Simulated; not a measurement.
# How long does CAM-B3LYP take for GaH3OCl?

GaH3OCl has 6 atoms, and is taken here as neutral and with spin multiplicity 2. A geometry optimisation at the CAM-B3LYP-D4/def2-SVP level (79 basis functions) finished in 49 s, on 4 threads of an Intel Xeon at 2.8 GHz (Skylake/Cascade Lake). Every run below took under a minute.

Neighbour distances at the start: Ga–O 1.80 Å, Ga–H 1.60 Å, Cl–H 1.33 Å, O–H 0.96 Å. No bond of normal length joins GaH2O and HCl, which come within 3.44 Å. Geometry optimisation, computed with an electronic-structure code. Settings: def2-SVP (79 functions); unrestricted. CAM-B3LYP-D4 took 49 s on 4 threads of an Intel Xeon at 2.8 GHz (Skylake/Cascade Lake). Result: energy −2461.76409 hartree, dipole 3.85 D.

Neighbour distances at the start: Ga–O 1.81 Å, Ga–H 1.61 Å, Cl–H 1.34 Å, O–H 0.98 Å. No bond of normal length joins GaH2O and HCl, which come within 2.77 Å. Geometry optimisation, computed with an electronic-structure code. Settings: def2-SVP (79 functions); unrestricted. PBE took 18 s on 2 threads of an Intel Xeon Platinum 8488C (Sapphire Rapids). Result: energy −2461.04770 hartree, dipole 1.73 D.

The CAM-B3LYP-D4 run was launched with `dft run input.yaml --threads 4 --pin off --max-ram 5120MiB --backend cpu --events-out ev --progress --plain --runs-dir out`.

Each time is the wall time of a single run on a shared host, where other jobs can slow it. The program was a development build of December 2026, and later builds may differ in speed. Unless noted, its times include a search for a lower state from other starts. Results belong to these settings; their convergence is not shown here.
